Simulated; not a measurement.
What LDA and CCSD(T) cost for Al2H4

Al2H4 has 6 atoms, and is taken here with a charge of −1 and with spin multiplicity 2. A run at the CCSD(T)/def2-TZVPPD level (164 basis functions) finished in 18 s, on 4 threads of an Arm Neoverse V1, building on an earlier run. Every run below took under a minute.

Neighbour distances: Al–Al 2.49 Å, Al–H 1.63 Å. Single points, computed with an electronic-structure code. Settings: unrestricted; no search from other starts. Each run used 4 threads of an Arm Neoverse V1.

Method     Basis                        Energy (hartree)  Correlation energy (hartree)  Wall time  Notes
LDA        def2-TZVPD (122 functions)   −485.11907        –                             0.65 s     started from an earlier run
revPBE-D4  def2-TZVPD (122 functions)   −487.18043        –                             1.2 s      started from an earlier run
r²SCAN-D4  def2-TZVPD (122 functions)   −487.21644        –                             2.9 s      started from an earlier run
BHLYP-D4   def2-TZVPD (122 functions)   −487.27358        –                             1.7 s      started from an earlier run
LC-ωPBE    def2-TZVPD (122 functions)   −487.10712        –                             1.5 s      started from an earlier run
PBE0       cc-pVDZ (56 functions)       −487.01896        –                             0.35 s     density fitting
B2PLYP     def2-TZVPD (122 functions)   −487.02239        –                             2.0 s      10 frozen orbitals; started from an earlier run
MP2        def2-TZVPD (122 functions)   −486.32901        −0.16781                      0.70 s     10 frozen orbitals; started from an earlier run
RPA@PBE    def2-TZVPD (122 functions)   −486.51684        −0.38744                      1.7 s      10 frozen orbitals; started from an earlier run
CCSD(T)    def2-TZVPPD (164 functions)  −486.39086        −0.22906                      18 s       10 frozen orbitals; started from an earlier run

No ratio to LDA/def2-TZVPD is drawn for the higher levels, because of different settings or a start from an earlier run. The highest filled level lies above zero in at least one run, where the extra charge is then held only by the finite basis.

The CCSD(T)/def2-TZVPPD run was launched with:
    dft run in.yaml --threads 4 --pin off --events-out ev --progress --plain --max-ram 3916MiB

Each time is the wall time of a single run on a host shared with other jobs, which makes it rough. The times of the program are those of a development build of December 2026. Results belong to these settings; their convergence is not shown here.
